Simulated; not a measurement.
# Au2H2: results and run times by method

Au2H2 has 4 atoms, and is taken here as neutral and with spin multiplicity 1. A run at the CCSD(T)/def2-TZVPP level (140 basis functions) took 15 s, on 4 threads of an Arm Neoverse V1, building on an earlier run.

Neighbour distances: Au–Au 2.70 Å, Au–H 1.59 to 1.77 Å. Single points, run with an electronic-structure code. Settings: no search from other starts; core potential; started from an earlier run. Hardware for each run: 4 threads of an Arm Neoverse V1.

| Method | Basis | Energy (hartree) | Correlation energy (hartree) | HOMO–LUMO gap (eV) | Dipole (D) | Wall time | Notes |
| --- | --- | --- | --- | --- | --- | --- | --- |
| PBE-D4 | def2-TZVP (92 functions) | −272.76143 | – | 2.36 | 3.03 | 0.90 s | also forces |
| r²SCAN-D4 | def2-TZVP (92 functions) | −272.79400 | – | 2.71 | – | 1.6 s |  |
| r²SCANh-D4 | def2-TZVP (92 functions) | −272.74132 | – | 3.29 | – | 1.6 s |  |
| ωB97M-V | def2-TZVP (92 functions) | −272.47533 | – | 7.40 | – | 3.7 s |  |
| ωB97X-V | def2-TZVP (92 functions) | −272.58688 | – | 7.65 | – | 3.0 s |  |
| MP2 | def2-TZVP (92 functions) | −271.61881 | −0.90340 | – | – | 0.50 s | no frozen orbitals |
| RPA@PBE | def2-TZVP (92 functions) | −271.83438 | −1.17450 | – | – | 1.6 s | no frozen orbitals |
| CCSD(T) | def2-TZVPD (104 functions) | −271.59817 | −0.88076 | – | – | 6.0 s | no frozen orbitals |
| CCSD(T) | def2-TZVPP (140 functions) | −271.97484 | −1.25603 | – | – | 15 s | no frozen orbitals |

No ratio to PBE-D4/def2-TZVP is drawn for the higher levels, since the runs differ in settings.

The CCSD(T)/def2-TZVPP run was launched with `dft run in.yaml --threads 4 --pin off --events-out ev --progress --plain --max-ram 3916MiB`.

Each time is the wall time of a single run on a host shared with other jobs, which makes it rough. The program was a development build of December 2026, and later builds may differ in speed. Results belong to these settings; their convergence is not shown here.
